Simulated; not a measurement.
# What HF and r²SCAN cost for NaSnH2SeOF

NaSnH2SeOF has 7 atoms, and is taken here as neutral and with spin multiplicity 1. A run at the r²SCAN-D4/def2-SVP level (111 basis functions) finished in 6.0 s, on 2 threads of an Intel Xeon at 2.5 GHz (Skylake/Cascade Lake). Every run below took under ten seconds.

Neighbour distances include: Sn–Se 2.75 Å, Na–Sn 3.28 Å, Sn–F 2.09 Å, Sn–O 2.20 Å. Single points, run with an electronic-structure code. Hardware for each run: 2 threads of an Intel Xeon at 2.5 GHz (Skylake/Cascade Lake).
- r²SCAN-D4 (def2-SVP, 111 functions; no search from other starts; core potential): 6.0 s; energy −2954.06037 hartree
- HF (STO-3G, 66 functions): 2.8 s; energy −8669.86229 hartree

No ratio is drawn from the two times, since the runs differ in settings.

The r²SCAN-D4/def2-SVP run was launched with `dft run input.yaml --threads 2 --pin off --max-ram 4350MiB --events-out events.jsonl --progress --plain --runs-dir runs`.

Each time is the wall time of a single run on a shared host, where other jobs can slow it. The times of the program are those of a development build of December 2026. Unless noted, its times include a search for a lower state from other starts. Results belong to these settings; their convergence is not shown here.
